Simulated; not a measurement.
# CH5AlBClO at 2 levels of theory: results, times and hardware

CH5AlBClO (SMILES O[B]([AlH2])CCl) has 10 atoms, and is taken here as neutral and with spin multiplicity 1. A geometry optimisation at the PBE0-D4/STO-3G level (38 basis functions) took 63 s, on 1 thread of an Arm Neoverse V2. Every run below took under five minutes.

Neighbour distances at the start include: C–Cl 1.75 Å, Al–B 2.06 Å, B–O 1.42 Å, B–C 1.63 Å. Geometry optimisations, computed with an electronic-structure code.

| Method | Basis | Energy (hartree) | Dipole (D) | Wall time | Hardware | Notes |
| --- | --- | --- | --- | --- | --- | --- |
| PBE-D4 | def2-SVP (103 functions) | −843.01422 | 2.80 | 23 s | 4 threads, Intel Xeon Platinum 8488C (Sapphire Rapids) |  |
| PBE0-D4 | STO-3G (38 functions) | −833.70880 | 2.82 | 63 s | 1 thread, Arm Neoverse V2 | no search from other starts |

No cost ratio is given, since the runs differ in hardware and settings.

The PBE0-D4/STO-3G run was launched with `dft run input.yaml --threads 1 --pin off --max-ram 2048MiB --backend cpu --events-out ev --progress --plain --runs-dir out`.

Each time is the wall time of a single run on a host shared with other jobs, which makes it rough. The times of the program are those of a development build of December 2026. Unless noted, its times include a search for a lower state from other starts. The results hold for the settings shown, and need not be converged.
